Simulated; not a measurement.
# CH5GaO: results and run times by method

CH5GaO (SMILES [CH2]1[OH+][GaH2-]1) has 8 atoms, and is taken here as neutral and with spin multiplicity 1. A geometry optimisation at the PBE0-D4/def2-TZVP level (140 basis functions) took 20 s, on 2 threads of an Intel Xeon Platinum 8488C (Sapphire Rapids). Every run below took under a minute.

Neighbour distances include: Ga–O 2.07 Å, Ga–C 2.00 Å, C–O 1.49 Å, Ga–H 1.55 Å. Single points, computed with an electronic-structure code. Each one ran with 2 threads of an Intel Xeon at 2.5 GHz (Skylake/Cascade Lake).
- r²SCAN-D4 (def2-SVP, 85 functions; no search from other starts): 3.9 s; energy −2040.73178 hartree
- HF (STO-3G, 33 functions): 1.1 s; energy −2014.99427 hartree

No cost ratio is given, since the runs differ in settings.

Neighbour distances at the start include: Ga–O 2.06 Å, Ga–C 2.00 Å, C–O 1.49 Å, Ga–H 1.55 Å. Geometry optimisation, computed with an electronic-structure code. Settings: def2-TZVP (140 functions). PBE0-D4 took 20 s on 2 threads of an Intel Xeon Platinum 8488C (Sapphire Rapids). Result: energy −2040.81237 hartree, dipole 1.99 D.

The PBE0-D4/def2-TZVP run was launched with `dft run in.yaml --threads 2 --pin off --events-out ev --progress --plain --max-ram 4352MiB`.

Times are wall-clock times, each measured once on a host shared with other jobs, which makes it rough. The program was a development build of December 2026, and later builds may differ in speed. Unless noted, its times include a search for a lower state from other starts. The results hold for the settings shown, and need not be converged.
